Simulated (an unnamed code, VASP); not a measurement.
# Sr3Al2Ge2: results and run times by method

The system is a crystal of composition Sr3Al2Ge2. A relaxation of cell and atoms at the r²SCAN level (7 atoms, 5×5×5 k mesh) finished in 97 min in VASP, with 1 MPI rank on an Intel Xeon (Emerald Rapids).

Starting cell: 7 atoms, space group Immm, edges of 4.834, 4.078 and 10.025 Å, angles of 78.3°, 104° and 90°, 26.79 Å³ per atom. Relaxation of cell and atoms, run with VASP 6.6.1. Settings: plane waves to 550 eV with PAW (Al, Ge_d, Sr_sv); a 5×5×5 k mesh; no spin polarisation. r²SCAN took 97 min with 1 MPI rank on an Intel Xeon (Emerald Rapids). Result: relaxed volume 28.37 Å³/atom, no gap.

The time of r²SCAN includes a first relaxation with PBE, which took 24 min.

Starting cell: 7 atoms, space group Immm, edges of 10.152 Å, angles of 155.9°, 152.3° and 37°, 28.32 Å³ per atom. Relaxation of cell and atoms, run with the unnamed code. Settings: plane waves to 420 eV with PAW; a 12×12×12 k mesh; no spin polarisation; PBE. Result: relaxed volume 28.59 Å³/atom, no gap.

Each step of the r²SCAN run was launched with `mpirun -np 1 vasp_std > vasp.out`.

Times are wall-clock times, each measured once on a shared host, where other jobs can slow it. The unnamed code was a development build of December 2026. Results belong to these settings; their convergence is not shown here.
